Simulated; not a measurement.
# What PBE and ωB97 cost for C7H20N2Si2

C7H20N2Si2 (SMILES C[Si](C)(C)N=CN[Si](C)(C)C) has 31 atoms, and is taken here as neutral and with spin multiplicity 3, which need not be its ground state. A run at the ωB97/aug-pcseg-2 level (974 basis functions) needed 27 s, on one NVIDIA H100 GPU and 11 threads of an AMD EPYC 7R13 (Zen 3). Every run below took under a minute.

Neighbour distances include: Si–N 1.73 to 1.77 Å, Si–C 1.86 to 1.88 Å, C–N 1.27 to 1.36 Å, N–H 1.01 Å. Single points, computed with an electronic-structure code.
- PBE-D3(BJ)-ATM (def2-SVP, 262 functions; restricted open-shell): 14 s on 11 threads of an AMD EPYC 7R13 (Zen 3); energy −965.95222 hartree
- r²SCAN-D3(BJ) (pcseg-2, 618 functions; unrestricted; also forces): 11 s on one NVIDIA H100 GPU and 11 threads of an AMD EPYC 7R13 (Zen 3); energy −967.14947 hartree, dipole 1.14 D

No ratio is drawn from the two times, since the runs differ in hardware and settings.

Another geometry was used too. Neighbour distances: Si–N 2.16 to 2.21 Å, Si–C 2.33 Å, C–N 1.58 to 1.70 Å, N–H 1.26 Å. No bond of normal length joins its 24 pieces, which come within 1.36 Å. The geometry need not be a minimum. Single point, run with an electronic-structure code. Settings: aug-pcseg-2 (974 functions); unrestricted; density fitting. ωB97 took 27 s on one NVIDIA H100 GPU and 11 threads of an AMD EPYC 7R13 (Zen 3). Result: energy −966.30254 hartree.

The ωB97/aug-pcseg-2 run was launched with `dft run in.yaml --threads 11 --pin off --events-out ev --progress --plain --max-ram 120832MiB --backend cuda --devices 0, --max-vram 75GiB`.

Each time is the wall time of a single run on a shared host, where other jobs can slow it. The times of the program are those of a development build of December 2026. Unless noted, its times include a search for a lower state from other starts. The results hold for the settings shown, and need not be converged.
